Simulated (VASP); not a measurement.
# How long does r²SCAN take for Tl2Se?

The system is a crystal of composition Tl2Se. A relaxation of cell and atoms at the r²SCAN level (3 atoms, 6×6×4 k mesh) finished in 32 min in VASP, with 1 MPI rank on an Intel Xeon.

Starting cell: 3 atoms, space group P-3m1, edges of 4.200, 4.200 and 6.720 Å, angles of 90°, 90° and 120°, 34.22 Å³ per atom. Relaxations of cell and atoms, computed with VASP 6.6.1. Settings: no spin polarisation.
- PBE (plane waves to 500 eV with PAW (Se, Tl_d); 5×5×3 mesh): 9.3 min with 1 MPI rank on an Intel Xeon (Emerald Rapids); relaxed volume 35.18 Å³/atom, gap 0.22 eV
- r²SCAN (plane waves to 550 eV with PAW (Se, Tl_d); 6×6×4 mesh): 32 min with 1 MPI rank on an Intel Xeon; relaxed volume 32.85 Å³/atom, no gap

No ratio is drawn from the two times, since the runs differ in hardware and settings. The time of r²SCAN includes a first relaxation with PBE, which took 6.6 min. A busy host probably lengthened the run of PBE.

Each step of the r²SCAN run was launched with `mpirun -np 1 vasp_std > vasp.out`.

Each time is the wall time of a single run on a shared host, where other jobs can slow it. Gaps are read on the k mesh, which can miss the band edges. The results hold for the settings shown, and need not be converged.
